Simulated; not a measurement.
Timings for C32H18: PBE, PBE0 and more

C32H18 has 50 atoms, and is taken here with a charge of +1 and with spin multiplicity 2. A run at the PBE0-D4/def2-TZVP level (1100 basis functions) needed 45 s, on one NVIDIA H100 GPU and 2 threads of an AMD EPYC 7R13 (Zen 3). Every run below took under a minute.

Neighbour distances: C–C 1.23 to 1.43 Å, C–H 1.08 to 1.10 Å. Single points, run with an electronic-structure code. Settings: def2-TZVP (1100 functions); unrestricted; no search from other starts; density fitting. Each one ran with one NVIDIA H100 GPU and 2 threads of an AMD EPYC 7R13 (Zen 3).

Method      Energy (hartree)  Wall time  Notes
PBE-D4      −1228.68972       27 s       started from an earlier run
PBE0-D4     −1228.73967       45 s
r²SCANh-D4  −1229.42490       46 s       started from an earlier run

No ratio to PBE-D4 is drawn for PBE0-D4 or r²SCANh-D4, because of different settings or a start from an earlier run.

The PBE0-D4 run was launched with:
    dft run in.yaml --threads 2 --pin off --events-out ev --progress --plain --max-ram 32768MiB --backend cuda --devices 0, --max-vram 18GiB

Times are wall-clock times, each measured once on a shared host, where other jobs can slow it. Other jobs may have used the GPU too. The program was a development build of December 2026, and later builds may differ in speed. The results hold for the settings shown, and need not be converged.
